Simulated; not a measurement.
# How long does r²SCAN take for BeZn3Se4?

The system is a crystal of composition BeZn3Se4. A run at the r²SCAN level (8 atoms, 6×6×6 k mesh) needed 23 s, on 2 threads of an Arm Neoverse V2. Every run below took under a minute.

Cell: 8 atoms, space group P-43m, edges of 5.540 Å, angles of 90°, 21.25 Å³ per atom. Single points with forces, stress and bands on a path, run with an electronic-structure code. Settings: a 6×6×6 k mesh; no spin polarisation. Each one ran with 2 threads of an Arm Neoverse V2.

| Method | Basis | Gap (eV) | Pressure (GPa) | Largest force (eV/Å) | Wall time |
| --- | --- | --- | --- | --- | --- |
| PBE | PAW, 420 eV | 1.89 | 1.9 | 0.150 | 11 s |
| r²SCAN | PAW, 500 eV | 2.48 | 0.0 | 0.002 | 23 s |

No ratio is drawn from the two times, since the runs differ in settings.

The r²SCAN run was launched with `dft run input.yaml --threads 2 --pin off --max-ram 3686MiB --backend cpu --events-out ev --progress --plain --runs-dir out`.

Times are wall-clock times, each measured once on a shared host, where other jobs can slow it. The times of the program are those of a development build of December 2026. Gaps are read on the k mesh, which can miss the band edges. Results belong to these settings; their convergence is not shown here.
